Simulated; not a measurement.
# IrP2 at 2 levels of theory: results, times and hardware

The system is a crystal of composition IrP2. A relaxation of cell and atoms at the r²SCAN+rVV10 level (6 atoms, 6×6×4 k mesh) needed 27 s, on 2 threads of an Arm Neoverse V1. Every run below took under a minute.

Starting cell: 6 atoms, space group P6_3/mmc, edges of 4.262, 4.262 and 5.199 Å, angles of 90°, 90° and 120°, 13.63 Å³ per atom. Relaxation of cell and atoms, run with an electronic-structure code. Settings: plane waves to 500 eV with PAW; a 6×6×4 k mesh; no spin polarisation. r²SCAN+rVV10 took 27 s on 2 threads of an Arm Neoverse V1. Result: relaxed volume 13.85 Å³/atom, no gap.

Starting cell: 6 atoms, space group P6_3/mmc, edges of 4.271, 4.271 and 5.808 Å, angles of 90°, 90° and 120°, 15.29 Å³ per atom. Relaxation of cell and atoms, computed with an electronic-structure code. Settings: plane waves to 420 eV with PAW; a 6×6×4 k mesh; no spin polarisation. PBEsol took 14 s on 2 threads of an Arm Neoverse V1. Result: relaxed volume 13.63 Å³/atom, no gap.

The r²SCAN+rVV10 run was launched with `dft run input.yaml --threads 2 --pin off --max-ram 2211MiB --backend cpu --events-out ev --progress --plain --runs-dir out`.

Times are wall-clock times, each measured once on a host shared with other jobs, which makes it rough. The program was a development build of December 2026, and later builds may differ in speed. Results belong to these settings; their convergence is not shown here.
